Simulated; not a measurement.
# The cost of calculations on In3B2H3

The system is a periodic cell of composition In3B2H3. A run at the r²SCAN level (8 atoms, 10×8×4 k mesh) needed 7.9 min, on 1 thread of an Intel Xeon at 2.7 GHz. Every run below took under ten minutes.

Cell: 8 atoms, space group P1, edges of 3.118, 4.930 and 8.579 Å, angles of 106.1°, 98.3° and 93°, 15.60 Å³ per atom. Single points with forces and stress, computed with an electronic-structure code. Settings: no spin polarisation. Hardware for each run: 1 thread of an Intel Xeon at 2.7 GHz.
- PBE (plane waves to 420 eV with PAW; 8×6×4 mesh): 30 s; no gap, pressure 0.0 GPa, largest force 0.078 eV/Å
- r²SCAN (plane waves to 500 eV with PAW; 10×8×4 mesh; also bands on a path, DOS, Bader charges and populations): 7.9 min; no gap, pressure −1.6 GPa, largest force 0.130 eV/Å

No cost ratio is given, since the runs differ in settings.

The r²SCAN run was launched with `dft run input.yaml --threads 1 --pin off --max-ram 2560MiB --backend cpu --events-out ev --progress --plain --runs-dir out`.

Times are wall-clock times, each measured once on a host shared with other jobs, which makes it rough. The times of the program are those of a development build of December 2026. Results belong to these settings; their convergence is not shown here.
